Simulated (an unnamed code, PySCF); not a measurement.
# Timings for C4H6FN2: CCSD(T) and more

C4H6FN2 (SMILES Cc1c[nH+]c(F)[nH]1) has 13 atoms, and is taken here with a charge of +1 and with spin multiplicity 1. A run at the CCSD(T)/def2-SVP level (128 basis functions) needed 26 s in the unnamed code, on 2 threads of an Intel Xeon at 2.7 GHz.

Neighbour distances include: C–F 1.30 Å, C–N 1.32 to 1.38 Å, C–C 1.36 to 1.47 Å, N–H 1.01 Å. TDDFT calculations with polarisability, computed with PySCF 2.14.0 (with in-house routines). Settings: density fitting. Hardware for each run: 1 thread of an Arm Neoverse V2.
- revPBE (MINI, 41 functions; 6 singlets and 2 triplets): lowest singlet excitation 6.09 eV, HOMO–LUMO gap 4.92 eV
- PBE0 (def2-SVPD, 191 functions; 6 singlets and 2 triplets; also fields on a grid): lowest singlet excitation 6.11 eV, HOMO–LUMO gap 6.90 eV

Another geometry was used too. Neighbour distances include: C–F 1.28 Å, C–N 1.32 to 1.40 Å, C–C 1.36 to 1.48 Å, N–H 1.02 Å. Single points, computed with the unnamed code. Each run used 2 threads of an Intel Xeon at 2.7 GHz.
- MP2 (def2-TZVPP, 301 functions; 7 frozen orbitals): 11 s; energy −364.50171 hartree, correlation energy −1.27566 hartree
- CCSD(T) (def2-SVP, 128 functions; 7 frozen orbitals): 26 s; energy −363.91420 hartree, correlation energy −1.10682 hartree

No cost ratio is given, since the runs differ in settings.

Neighbour distances include: C–F 1.30 Å, C–N 1.32 to 1.38 Å, C–C 1.36 to 1.47 Å, N–H 1.01 Å. Single point, computed with the unnamed code. Settings: def2-SVP (128 functions); no search from other starts. r²SCAN-D4 took 2.5 s on 2 threads of an Intel Xeon at 2.7 GHz. Result: energy −364.68288 hartree.

The CCSD(T)/def2-SVP run was launched with `dft run input.yaml --threads 2 --pin off --max-ram 4350MiB --events-out events.jsonl --progress --plain --runs-dir runs`.

Each time is the wall time of a single run on a shared host, where other jobs can slow it. The unnamed code was a development build of December 2026, and later builds may differ in speed. Unless noted, its times include a search for a lower state from other starts. Results belong to these settings; their convergence is not shown here.
